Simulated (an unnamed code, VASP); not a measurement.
# How long does HSE06 take for Os?

The system is a crystal of composition Os. A run at the HSE06 level (1 atom, 8×8×8 k mesh) finished in 16 min in VASP, with 1 MPI rank on an AMD EPYC (Zen 5).

Cell: 1 atom, space group Im-3m, edges of 2.652 Å, angles of 109.5°, 14.35 Å³ per atom. Single points, run with VASP 6.6.1. Settings: plane waves to 520 eV with PAW (Os); no spin polarisation.

| Method | k mesh | Gap (eV) | Pressure (GPa) | Wall time | Hardware | Notes |
| --- | --- | --- | --- | --- | --- | --- |
| PBEsol | 8×8×8 | none | 0.6 | 4.0 s | 1 MPI rank, Intel Xeon 6975P-C (Granite Rapids) |  |
| r²SCAN | 20×20×20 | none | 4.6 | 2.2 min | 1 MPI rank, Intel Xeon Platinum 8175M (Skylake) |  |
| HSE06 | 8×8×8 | none | −1.5 | 16 min | 1 MPI rank, AMD EPYC (Zen 5) | also fields on a grid |

No ratio to PBEsol is drawn for r²SCAN or HSE06, since the runs differ in hardware and settings. The times of r²SCAN and HSE06 include a first step with PBE, which took 27 s and 3.3 s.

Starting cell: 1 atom, space group Pm-3m, edges of 2.472 Å, angles of 90°, 15.11 Å³ per atom. Relaxations of cell and atoms, run with the unnamed code. Settings: a 13×13×13 k mesh; no spin polarisation.

| Method | Basis | Relaxed volume (Å³/atom) | Gap (eV) | Notes |
| --- | --- | --- | --- | --- |
| BLYP | PAW (another set), 420 eV | 17.53 | none |  |
| r²SCAN | PAW (another set), 500 eV | 16.38 | none | also fields on a grid |

Each step of the HSE06 run was launched with `mpirun -np 1 vasp_std > vasp.out`.

Times are wall-clock times, each measured once on a host shared with other jobs, which makes it rough. The results hold for the settings shown, and need not be converged.
